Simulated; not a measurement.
# The cost of calculations on HgI2

HgI2 has 3 atoms, and is taken here as neutral and with spin multiplicity 5, which need not be its ground state. A run at the RPA@PBE/def2-TZVP level (143 basis functions) took 32 s, on 4 threads of an Arm Neoverse V1, building on an earlier run. Every run below took under five minutes.

Neighbour distances: Hg–I 3.06 Å. Single points, run with an electronic-structure code. Settings: def2-TZVP (143 functions); unrestricted; no search from other starts; core potential; started from an earlier run. Each run used 4 threads of an Arm Neoverse V1.

| Method | Energy (hartree) | Correlation energy (hartree) | Wall time | Notes |
| --- | --- | --- | --- | --- |
| PBE-D4 | −748.73815 | – | 14 s |  |
| r²SCAN-D4 | −749.02530 | – | 55 s |  |
| HF | −745.72534 | – | 9.0 s |  |
| B3LYP-D4 | −748.97655 | – | 17 s |  |
| PBE0-D4 | −748.75114 | – | 65 s |  |
| ωB97M-V | −748.60544 | – | 1.9 min |  |
| PBE-QIDH | −748.25116 | – | 89 s | 8 frozen orbitals |
| MP2 | −747.08318 | −1.35783 | 6.5 s | 8 frozen orbitals |
| RPA@PBE | −747.40178 | −1.73098 | 32 s | 8 frozen orbitals |

No ratio to PBE-D4 is drawn for the higher levels, because of a start from an earlier run.

The RPA@PBE run was launched with `dft run in.yaml --threads 4 --pin off --events-out ev --progress --plain --max-ram 3916MiB`.

Each time is the wall time of a single run on a shared host, where other jobs can slow it. The program was a development build of December 2026, and later builds may differ in speed. Results belong to these settings; their convergence is not shown here.
